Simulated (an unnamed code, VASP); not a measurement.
# The cost of calculations on Bi2Se3

The system is a crystal of composition Bi2Se3. A run at the HSE06 level (5 atoms, 6×6×2 k mesh) took 32 min in the unnamed code, on 1 thread of an Arm Neoverse V1.

Cell: 5 atoms, space group P-3m1, edges of 4.185, 4.185 and 10.686 Å, angles of 90°, 90° and 120°, 32.42 Å³ per atom. Single points, run with the unnamed code. Settings: no spin polarisation. Hardware for each run: 1 thread of an Arm Neoverse V1.
- PBE (plane waves to 420 eV with PAW; 6×6×4 mesh; started from an earlier run; also analysis of states): 17 s; gap 0.78 eV
- r²SCAN (plane waves to 500 eV with PAW; 6×6×4 mesh; also forces and stress): 23 s; gap 1.10 eV, pressure −1.2 GPa, largest force 0.174 eV/Å
- HSE06 (plane waves to 420 eV with PAW; 6×6×2 mesh; also forces, stress, bands on a path, DOS, populations and fields on a grid): 32 min; gap 1.31 eV, pressure −1.7 GPa, largest force 0.322 eV/Å

No ratio to PBE is drawn for r²SCAN or HSE06, since the runs differ in settings.

Starting cell: 5 atoms, space group P-3m1, edges of 4.117, 4.117 and 9.894 Å, angles of 90°, 90° and 120°, 29.05 Å³ per atom. Relaxation of cell and atoms, computed with VASP 6.6.1. Settings: plane waves to 550 eV with PAW (Bi_d, Se); a 6×6×2 k mesh; no spin polarisation; r²SCAN+rVV10. Result: relaxed volume 29.64 Å³/atom, gap 0.74 eV.

r²SCAN+rVV10 includes a first relaxation with PBE.

The HSE06 run was launched with `dft run input.yaml --threads 1 --pin off --max-ram 2560MiB --backend cpu --events-out ev --progress --plain --runs-dir out`.

Each time is the wall time of a single run on a shared host, where other jobs can slow it. The unnamed code was a development build of December 2026, and later builds may differ in speed. Gaps are read on the k mesh, which can miss the band edges. Results belong to these settings; their convergence is not shown here.
